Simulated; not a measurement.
# Timings for Al32N32O: PBEsol and HSE06

The system is a supercell of composition Al32N32O. A run at the HSE06 level (65 atoms, 1×1×1 shifted k mesh) needed 4.7 min, on 7 threads of an Arm Neoverse V2. Every run below took under five minutes.

Starting cell: 65 atoms, edges of 8.755 Å, angles of 90°, 10.33 Å³ per atom. Relaxation of the atoms, computed with an electronic-structure code. Further output: populations. Settings: plane waves to 420 eV with PAW; a 1×1×1 shifted k mesh; no spin polarisation; symmetry off. PBEsol took 39 s on 7 threads of an Arm Neoverse V2. Result: gap 0.02 eV.

Cell: 65 atoms, edges of 8.755 Å, angles of 90°, 10.33 Å³ per atom. Its atoms' positions may differ from those above. Single point with forces, populations and analysis of states, computed with an electronic-structure code. Settings: plane waves to 420 eV with PAW; a 1×1×1 shifted k mesh; no spin polarisation; symmetry off. HSE06 took 4.7 min on 7 threads of an Arm Neoverse V2. Result: gap 0.61 eV, largest force 0.513 eV/Å.

At one k point in this cell, the results of HSE06 may be off. The forces show that the atoms are well away from equilibrium.

The HSE06 run was launched with `dft run in.yaml --threads 7 --pin off --max-ram 13300MiB --runs-dir r --events-out ev --progress --plain`.

Times are wall-clock times, each measured once on a host shared with other jobs, which makes it rough. The program was a development build of December 2026, and later builds may differ in speed. Gaps lie between the cell's highest filled and lowest empty level on the k mesh. The 1×1×1 mesh is coarse, and a denser one would cost more. The results hold for the settings shown, and need not be converged.
